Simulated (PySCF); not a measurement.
# C5H13BN: results and run times by method

C5H13BN (SMILES N[BH2-]C1CCCC1) has 20 atoms, and is taken here with a charge of −1 and with spin multiplicity 1. An NMR calculation at the PBE0/pcSseg-1 level (184 basis functions) needed 19 s in PySCF, on 1 thread of an Arm Neoverse V2.

Neighbour distances include: B–N 1.56 Å, C–C 1.53 to 1.55 Å, B–C 1.64 Å, N–H 1.02 Å. NMR calculation, run with PySCF 2.14.0 (with in-house routines). Settings: pcSseg-1 (184 functions); density fitting. PBE0 took 19 s on 1 thread of an Arm Neoverse V2. Result: mean C shielding 148.3 ppm, mean H shielding 30.41 ppm, HOMO–LUMO gap 5.63 eV.

The geometry is the same as above. Single point, computed with PySCF 2.14.0 (with in-house routines). Settings: ma-def2-SVP (191 functions); density fitting. BHandHLYP took 8.6 s on 1 thread of an Arm Neoverse V2. Result: energy −277.62227 hartree, HOMO–LUMO gap 5.86 eV.

Each time is the wall time of a single run on a shared host, where other jobs can slow it. The results hold for the settings shown, and need not be converged.
